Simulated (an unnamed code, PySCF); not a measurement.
# What r²SCAN and CCSD(T) cost for C6H3F3

C6H3F3 (SMILES C#CC#CCC(F)(F)F) has 12 atoms, and is taken here as neutral and with spin multiplicity 1. A run at the CCSD(T)/def2-SVP level (141 basis functions) finished in 1.8 min in the unnamed code, on 2 threads of an Intel Xeon at 2.5 GHz (Skylake/Cascade Lake).

Neighbour distances: C–F 1.34 Å, C–C 1.22 to 1.52 Å, C–H 1.07 to 1.10 Å. Single points, computed with the unnamed code. Each run used 2 threads of an Intel Xeon at 2.5 GHz (Skylake/Cascade Lake).
- MP2 (def2-TZVPP, 321 functions; 9 frozen orbitals): 36 s; energy −529.03744 hartree, correlation energy −1.66098 hartree
- CCSD(T) (def2-SVP, 141 functions; 9 frozen orbitals): 1.8 min; energy −528.13594 hartree, correlation energy −1.38923 hartree

No ratio is drawn from the two times, since the runs differ in settings.

Another geometry was used too. Neighbour distances: C–F 1.34 Å, C–C 1.20 to 1.52 Å, C–H 1.05 to 1.09 Å. TDDFT calculation with polarisability, run with PySCF 2.14.0 (with in-house routines). Settings: def2-SVPD (213 functions); density fitting; PBE0 (6 singlets and 2 triplets). Result: lowest singlet excitation 4.74 eV, HOMO–LUMO gap 6.64 eV.

Neighbour distances: C–F 1.34 Å, C–C 1.20 to 1.52 Å, C–H 1.05 to 1.09 Å. Single point, computed with the unnamed code. Settings: def2-SVP (141 functions); no search from other starts. r²SCAN-D4 took 5.1 s on 2 threads of an Intel Xeon at 2.5 GHz (Skylake/Cascade Lake). Result: energy −529.19280 hartree, HOMO–LUMO gap 5.04 eV.

The CCSD(T)/def2-SVP run was launched with `dft run input.yaml --threads 2 --pin off --max-ram 5220MiB --events-out events.jsonl --progress --plain --runs-dir runs`.

Times are wall-clock times, each measured once on a host shared with other jobs, which makes it rough. The times of the unnamed code are those of a development build of December 2026. Unless noted, its times include a search for a lower state from other starts. The results hold for the settings shown, and need not be converged.
